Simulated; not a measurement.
The cost of calculations on SbH3

SbH3 has 4 atoms, and is taken here with a charge of −1 and with spin multiplicity 2. A run at the CCSD(T)/def2-TZVPP level (92 basis functions) needed 15 s, on 1 thread of an Arm Neoverse V2. Every run below took under a minute.

Neighbour distances: Sb–H 1.72 Å. No bond of normal length joins SbH2 and H, which come within 2.33 Å. Single points, computed with an electronic-structure code. Settings: def2-TZVPP (92 functions); unrestricted; core potential. Each one ran with 1 thread of an Arm Neoverse V2.

Method   Energy (hartree)  Correlation energy (hartree)  Wall time  Notes
PBE      −241.97817        –                             1.8 s
SVWN5    −241.59553        –                             1.0 s
r²SCAN   −242.08276        –                             3.3 s
HF       −240.91992        –                             0.60 s
B3LYP    −242.08172        –                             1.6 s
PBE0-D4  −241.99346        –                             1.6 s
ωB97M-V  −241.93032        –                             7.2 s
B2PLYP   −241.76950        –                             3.0 s      4 frozen orbitals
MP2      −241.29729        −0.37737                      1.0 s      4 frozen orbitals
RPA@PBE  −241.47744        −0.57867                      3.3 s      4 frozen orbitals
CCSD(T)  −241.31911        −0.39919                      15 s       4 frozen orbitals

No ratio to PBE is drawn for the higher levels, because of different settings or searches for a lower state. MP2 gives 95 % of the correlation energy of CCSD(T).

The CCSD(T) run was launched with:
    dft run run.yaml --threads 1 --pin off --max-ram 3480MiB --events-out events.jsonl --progress --plain --runs-dir runs

Each time is the wall time of a single run on a shared host, where other jobs can slow it. The program was a development build of December 2026, and later builds may differ in speed. Unless noted, its times include a search for a lower state from other starts. Results belong to these settings; their convergence is not shown here.
